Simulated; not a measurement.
# What PBE and CCSD(T) cost for SnHOClF2

SnHOClF2 has 6 atoms, and is taken here with a charge of +1 and with spin multiplicity 2. A run at the CCSD(T)/def2-SVP level (91 basis functions) took 50 s, on 1 thread of an Intel Xeon 6975P-C (Granite Rapids). Every run below took under a minute.

Neighbour distances: Sn–Cl 2.35 Å, Sn–F 1.89 Å, Sn–O 2.09 Å, O–H 0.99 Å. Single points, computed with an electronic-structure code. Settings: def2-SVP (91 functions); unrestricted; core potential. Each run used 1 thread of an Intel Xeon 6975P-C (Granite Rapids).

| Method | Energy (hartree) | Correlation energy (hartree) | Wall time | Notes |
| --- | --- | --- | --- | --- |
| PBE | −948.88568 | – | 4.8 s |  |
| SVWN5 | −945.71843 | – | 2.2 s |  |
| r²SCAN | −949.26364 | – | 6.6 s |  |
| HF | −946.50043 | – | 7.2 s |  |
| B3LYP | −949.40502 | – | 4.8 s |  |
| PBE0-D4 | −948.91153 | – | 4.5 s |  |
| ωB97M-V | −949.17787 | – | 18 s |  |
| MP2 | −947.26649 | −0.76607 | 6.3 s | 12 frozen orbitals |
| CCSD(T) | −947.31780 | −0.81737 | 50 s | 12 frozen orbitals |

No ratio to PBE is drawn for the higher levels, because of different settings or searches for a lower state. MP2 gives 94 % of the correlation energy of CCSD(T).

The CCSD(T) run was launched with `dft run in.yaml --threads 1 --pin off --max-ram 3480MiB --events-out events.jsonl --progress --plain --runs-dir runs`.

Times are wall-clock times, each measured once on a shared host, where other jobs can slow it. The times of the program are those of a development build of December 2026. Unless noted, its times include a search for a lower state from other starts. Results belong to these settings; their convergence is not shown here.
